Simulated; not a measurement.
The cost of calculations on TiSiH3OF3

TiSiH3OF3 has 9 atoms, and is taken here with a charge of +1 and with spin multiplicity 2. A run at the CCSD(T)/def2-SVP level (120 basis functions) finished in 1.7 min, on 4 threads of an Intel Xeon Platinum 8175M (Skylake), building on an earlier run. Every run below took under five minutes.

Neighbour distances: Ti–F 1.74 Å, Ti–O 1.76 Å, Si–O 1.68 Å, Si–H 1.49 Å. Single points, computed with an electronic-structure code. Settings: unrestricted; no search from other starts. Each run used 4 threads of an Intel Xeon Platinum 8175M (Skylake).

Method   Basis                      Energy (hartree)  Correlation energy (hartree)  Wall time  Notes
PBE-D4   def2-TZVP (224 functions)  −1514.89687       –                             17 s       started from an earlier run
HF       def2-TZVP (224 functions)  −1512.33677       –                             31 s       started from an earlier run
PBE0-D4  def2-TZVP (224 functions)  −1514.89798       –                             37 s
CCSD(T)  def2-SVP (120 functions)   −1512.82860       −1.20520                      1.7 min    14 frozen orbitals; started from an earlier run

No ratio to PBE-D4/def2-TZVP is drawn for PBE0-D4/def2-TZVP or CCSD(T)/def2-SVP, since the runs differ in settings. The T1 diagnostic reaches 0.053, so coupled cluster is less dependable here than usual.

The CCSD(T)/def2-SVP run was launched with:
    dft run in.yaml --threads 4 --pin off --events-out ev --progress --plain --max-ram 8704MiB

Each time is the wall time of a single run on a shared host, where other jobs can slow it. The times of the program are those of a development build of December 2026. The results hold for the settings shown, and need not be converged.
